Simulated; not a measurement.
# What PBE and CCSD(T) cost for C2H6Br

C2H6Br (SMILES CC.[Br-]) has 9 atoms, and is taken here with a charge of −1 and with spin multiplicity 1. A run at the CCSD(T)/def2-TZVPPD level (233 basis functions) finished in 36 s, on 4 threads of an Intel Xeon 6975P-C (Granite Rapids).

Neighbour distances: C–C 1.52 Å, C–H 1.09 to 1.10 Å. No bond of normal length joins Br and C2H6, which come within 2.86 Å. Single points, computed with an electronic-structure code. Each run used 4 threads of an Intel Xeon 6975P-C (Granite Rapids).

| Method | Basis | Energy (hartree) | Correlation energy (hartree) | HOMO–LUMO gap (eV) | Wall time | Notes |
| --- | --- | --- | --- | --- | --- | --- |
| BLYP-D4 | def2-TZVPPD (233 functions) | −2654.07902 | – | – | 1.4 s |  |
| PBE-D4 | def2-TZVPPD (233 functions) | −2653.59178 | – | – | 1.6 s |  |
| B97M-V | def2-TZVPPD (233 functions) | −2653.63624 | – | – | 4.4 s |  |
| r²SCAN-D4 | def2-TZVPPD (233 functions) | −2654.02871 | – | – | 2.2 s |  |
| HF | STO-3G (34 functions) | −2622.84186 | – | – | 0.10 s |  |
| B3LYP-D4 | def2-TZVPPD (233 functions) | −2654.14794 | – | – | 2.0 s |  |
| HSE06-D4 | def2-TZVPPD (233 functions) | −2653.69795 | – | – | 2.3 s |  |
| PBE0-D4 | def2-TZVPPD (233 functions) | −2653.69950 | – | 4.75 | 2.0 s |  |
| B2PLYP | def2-TZVPPD (233 functions) | −2653.63450 | – | – | 3.1 s | 11 frozen orbitals |
| MP2 | def2-QZVPPD (422 functions) | −2652.80302 | −1.00042 | – | 15 s | 11 frozen orbitals |
| CCSD(T) | def2-TZVPPD (233 functions) | −2652.46937 | −0.71930 | – | 36 s | 11 frozen orbitals |

At the same numerical settings on the same kind of machine, PBE0-D4/def2-TZVPPD took about 1.2 times as long as PBE-D4/def2-TZVPPD, B2PLYP/def2-TZVPPD about 1.9 times and CCSD(T)/def2-TZVPPD about 22 times. No ratio to PBE-D4/def2-TZVPPD is drawn for MP2/def2-QZVPPD, since the runs differ in settings.

The CCSD(T)/def2-TZVPPD run was launched with `dft run in.yaml --threads 4 --pin off --events-out ev --progress --plain --max-ram 9574MiB`.

Times are wall-clock times, each measured once on a host shared with other jobs, which makes it rough. The program was a development build of December 2026, and later builds may differ in speed. Unless noted, its times include a search for a lower state from other starts. The results hold for the settings shown, and need not be converged.
